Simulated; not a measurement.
# GaSiH4OCl at 12 levels of theory: results, times and hardware

GaSiH4OCl has 8 atoms, and is taken here as neutral and with spin multiplicity 1. A run at the CCSD(T)/def2-TZVPP level (219 basis functions) finished in 22 s, on 4 threads of an Intel Xeon 6975P-C (Granite Rapids). Every run below took under a minute.

Neighbour distances: Ga–Cl 2.30 Å, Si–O 1.66 Å, Si–H 1.48 Å, O–H 0.97 Å. No bond of normal length joins GaCl and SiH4O, which come within 2.32 Å. Single points, computed with an electronic-structure code. Each one ran with 4 threads of an Intel Xeon 6975P-C (Granite Rapids).

| Method | Basis | Energy (hartree) | Correlation energy (hartree) | HOMO–LUMO gap (eV) | Wall time | Notes |
| --- | --- | --- | --- | --- | --- | --- |
| BLYP-D4 | def2-TZVPP (219 functions) | −2752.41354 | – | – | 0.85 s |  |
| PBE-D4 | def2-TZVPP (219 functions) | −2751.63217 | – | – | 0.85 s |  |
| B97M-V | def2-TZVPP (219 functions) | −2751.75374 | – | – | 3.0 s |  |
| r²SCAN-D4 | def2-TZVPP (219 functions) | −2752.23455 | – | – | 1.6 s |  |
| HF | STO-3G (45 functions) | −2717.27182 | – | – | 0.35 s |  |
| B3LYP-D4 | def2-TZVPP (219 functions) | −2752.45083 | – | – | 1.2 s |  |
| PBE0-D4 | def2-TZVPP (219 functions) | −2751.73538 | – | 5.67 | 1.5 s |  |
| ωB97M-V | def2-TZVPP (219 functions) | −2752.16710 | – | – | 3.5 s |  |
| B2PLYP | def2-TZVPP (219 functions) | −2751.67959 | – | – | 2.4 s | 20 frozen orbitals |
| MP2 | def2-QZVPP (406 functions) | −2750.18341 | −1.06885 | – | 9.0 s | 20 frozen orbitals |
| RPA@PBE | def2-TZVPP (219 functions) | −2750.24261 | −1.26301 | – | 2.0 s | 20 frozen orbitals |
| CCSD(T) | def2-TZVPP (219 functions) | −2749.88703 | −0.83818 | – | 22 s | 20 frozen orbitals |

At the same numerical settings on the same kind of machine, B2PLYP/def2-TZVPP took about 0.78 times as long as B97M-V/def2-TZVPP, RPA@PBE/def2-TZVPP about 0.68 times and CCSD(T)/def2-TZVPP about 7.2 times. A ratio under one can come from fewer iterations or a quieter host. No ratio to B97M-V/def2-TZVPP is drawn for MP2/def2-QZVPP, since the runs differ in settings.

The CCSD(T)/def2-TZVPP run was launched with `dft run in.yaml --threads 4 --pin off --events-out ev --progress --plain --max-ram 9574MiB`.

Times are wall-clock times, each measured once on a host shared with other jobs, which makes it rough. The times of the program are those of a development build of December 2026. Unless noted, its times include a search for a lower state from other starts. Results belong to these settings; their convergence is not shown here.
